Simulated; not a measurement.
TiSiH6O4Cl2 at 12 levels of theory: results, times and hardware

TiSiH6O4Cl2 has 14 atoms, and is taken here as neutral and with spin multiplicity 1. A run at the CCSD(T)/def2-TZVPP level (398 basis functions) finished in 26 s, on one NVIDIA H100 GPU and 4 threads of an AMD EPYC 7R13 (Zen 3). Every run below took under a minute.

Neighbour distances include: Ti–Cl 2.25 Å, Si–Cl 2.05 Å, Ti–O 1.78 to 2.54 Å, Si–O 1.66 Å. Single points, run with an electronic-structure code.

Method     Basis                       Energy (hartree)  Correlation energy (hartree)  HOMO–LUMO gap (eV)  Wall time  Hardware                                            Notes
BLYP-D4    def2-TZVPP (398 functions)  −2364.41653       –                             –                   3.1 s      1 × NVIDIA H100 + 4 threads, AMD EPYC 7R13 (Zen 3)
PBE-D4     def2-TZVPP (398 functions)  −2363.36151       –                             –                   3.1 s      1 × NVIDIA H100 + 4 threads, AMD EPYC 7R13 (Zen 3)
B97M-V     def2-TZVPP (398 functions)  −2363.78896       –                             –                   4.4 s      1 × NVIDIA H100 + 4 threads, AMD EPYC 7R13 (Zen 3)
r²SCAN-D4  def2-TZVPP (398 functions)  −2364.16018       –                             –                   3.4 s      1 × NVIDIA H100 + 4 threads, AMD EPYC 7R13 (Zen 3)
HF         STO-3G (71 functions)       −2333.88568       –                             –                   0.45 s     4 threads, AMD EPYC 7R13 (Zen 3)
B3LYP-D4   def2-TZVPP (398 functions)  −2364.49534       –                             –                   2.9 s      1 × NVIDIA H100 + 4 threads, AMD EPYC 7R13 (Zen 3)
PBE0-D4    def2-TZVPP (398 functions)  −2363.45814       –                             6.61                3.5 s      1 × NVIDIA H100 + 4 threads, AMD EPYC 7R13 (Zen 3)
ωB97M-V    def2-TZVPP (398 functions)  −2364.17938       –                             –                   4.8 s      1 × NVIDIA H100 + 4 threads, AMD EPYC 7R13 (Zen 3)
PBE-QIDH   def2-TZVPP (398 functions)  −2363.04539       –                             –                   4.0 s      1 × NVIDIA H100 + 4 threads, AMD EPYC 7R13 (Zen 3)  24 frozen orbitals
MP2        def2-QZVPP (711 functions)  −2361.94535       −2.08341                      –                   6.0 s      1 × NVIDIA H100 + 4 threads, AMD EPYC 7R13 (Zen 3)  24 frozen orbitals
RPA@PBE    def2-TZVPP (398 functions)  −2362.64274       −3.00918                      –                   4.1 s      1 × NVIDIA H100 + 4 threads, AMD EPYC 7R13 (Zen 3)  24 frozen orbitals
CCSD(T)    def2-TZVPP (398 functions)  −2361.84735       −2.04927                      –                   26 s       1 × NVIDIA H100 + 4 threads, AMD EPYC 7R13 (Zen 3)  24 frozen orbitals

No ratio to PBE-D4/def2-TZVPP is drawn for the higher levels, because of different settings or a GPU on a shared host.

The CCSD(T)/def2-TZVPP run was launched with:
    dft run in.yaml --threads 4 --pin off --events-out ev --progress --plain --max-ram 46080MiB --backend cuda --devices 0, --max-vram 37GiB

Times are wall-clock times, each measured once on a host shared with other jobs, which makes it rough. Other jobs may have used the GPU too. The times of the program are those of a development build of December 2026. Unless noted, its times include a search for a lower state from other starts. The results hold for the settings shown, and need not be converged.
